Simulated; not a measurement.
# CsBrF: results and run times by method

The system is a crystal of composition CsBrF. A relaxation of cell and atoms at the r²SCAN+rVV10 level (6 atoms, 6×6×4 k mesh) finished in 71 s, on 2 threads of an AMD EPYC 7R13 (Zen 3). Every run below took under five minutes.

Starting cell: 6 atoms, space group P6_3mc, edges of 4.804, 4.804 and 9.087 Å, angles of 90°, 90° and 120°, 30.28 Å³ per atom. Relaxation of cell and atoms, run with an electronic-structure code. Settings: plane waves to 500 eV with PAW; a 6×6×4 k mesh; no spin polarisation. r²SCAN+rVV10 took 71 s on 2 threads of an AMD EPYC 7R13 (Zen 3). Result: relaxed volume 30.49 Å³/atom, no gap.

Starting cell: 6 atoms, space group P6_3mc, edges of 4.159, 4.159 and 12.364 Å, angles of 90°, 90° and 120°, 30.86 Å³ per atom. Relaxation of cell and atoms, run with an electronic-structure code. Settings: plane waves to 420 eV with PAW; a 6×6×2 k mesh; no spin polarisation. PBEsol took 76 s on 2 threads of an AMD EPYC 7R13 (Zen 3). Result: relaxed volume 30.28 Å³/atom, no gap.

The r²SCAN+rVV10 run was launched with `dft run input.yaml --threads 2 --pin off --max-ram 29491MiB --backend cpu --events-out ev --progress --plain --runs-dir out`.

Times are wall-clock times, each measured once on a host shared with other jobs, which makes it rough. The program was a development build of December 2026, and later builds may differ in speed. The results hold for the settings shown, and need not be converged.
